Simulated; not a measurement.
# CSSe: results and run times by method

CSSe (SMILES [C-]1=[S+][Se]1) has 3 atoms, and is taken here as neutral and with spin multiplicity 1. A run at the CCSD(T)/def2-TZVPP level (121 basis functions) needed 42 s, on 1 thread of an AMD EPYC (Zen 3). Every run below took under a minute.

Neighbour distances: Se–S 2.25 Å, C–Se 1.86 Å, C–S 1.68 Å. Single points, run with an electronic-structure code. Each run used 1 thread of an AMD EPYC (Zen 3).

| Method | Basis | Energy (hartree) | Wall time | Notes |
| --- | --- | --- | --- | --- |
| r²SCAN-D4 | def2-SVP (64 functions) | −2837.23321 | 3.0 s | no search from other starts |
| HF | STO-3G (32 functions) | −2803.99736 | 1.2 s |  |

No cost ratio is given, since the runs differ in settings.

Another geometry was used too. Neighbour distances: Se–S 2.27 Å, C–Se 1.94 Å, C–S 1.70 Å. Single point, run with an electronic-structure code. Settings: def2-TZVPP (121 functions). CCSD(T) (15 frozen orbitals) took 42 s on 1 thread of an AMD EPYC (Zen 3). Result: energy −2835.78225 hartree, correlation energy −0.63168 hartree.

The CCSD(T)/def2-TZVPP run was launched with `dft run input.yaml --threads 1 --pin off --max-ram 2610MiB --events-out events.jsonl --progress --plain --runs-dir runs`.

Each time is the wall time of a single run on a host shared with other jobs, which makes it rough. The program was a development build of December 2026, and later builds may differ in speed. Unless noted, its times include a search for a lower state from other starts. Results belong to these settings; their convergence is not shown here.
